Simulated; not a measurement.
C2H4N2 at 7 levels of theory: results, times and hardware

C2H4N2 has 8 atoms, and is taken here with a charge of +1 and with spin multiplicity 2. A run at the MP2/def2-QZVPP level (348 basis functions) finished in 23 s, on 2 threads of an Arm Neoverse V1. Every run below took under a minute.

Neighbour distances: C–N 1.33 to 1.57 Å, C–C 1.29 Å, N–H 1.01 to 1.02 Å, C–H 1.07 Å. Single points, run with an electronic-structure code. Settings: unrestricted. Each run used 2 threads of an Arm Neoverse V1.

Method     Basis                       Energy (hartree)  Correlation energy (hartree)  Wall time  Notes
PBE-D4     def2-TZVPP (180 functions)  −187.57507        –                             2.8 s
r²SCAN-D4  def2-TZVPP (180 functions)  −187.69038        –                             6.0 s
B3LYP-D4   def2-TZVPP (180 functions)  −187.79803        –                             4.5 s
PBE0-D4    def2-TZVPP (180 functions)  −187.57591        –                             4.3 s
ωB97M-V    def2-TZVPP (180 functions)  −187.71577        –                             13 s
B2PLYP     def2-TZVPP (180 functions)  −187.63397        –                             7.5 s      4 frozen orbitals
MP2        def2-TZVPP (180 functions)  −187.34320        −0.68856                      3.2 s      4 frozen orbitals
MP2        def2-QZVPP (348 functions)  −187.39772        −0.73510                      23 s       4 frozen orbitals

No ratio to PBE-D4/def2-TZVPP is drawn for the higher levels, because of different settings or searches for a lower state.

The MP2/def2-QZVPP run was launched with:
    dft run in.yaml --threads 2 --pin off --events-out ev --progress --plain --max-ram 4352MiB

Times are wall-clock times, each measured once on a host shared with other jobs, which makes it rough. The times of the program are those of a development build of December 2026. Unless noted, its times include a search for a lower state from other starts. Results belong to these settings; their convergence is not shown here.
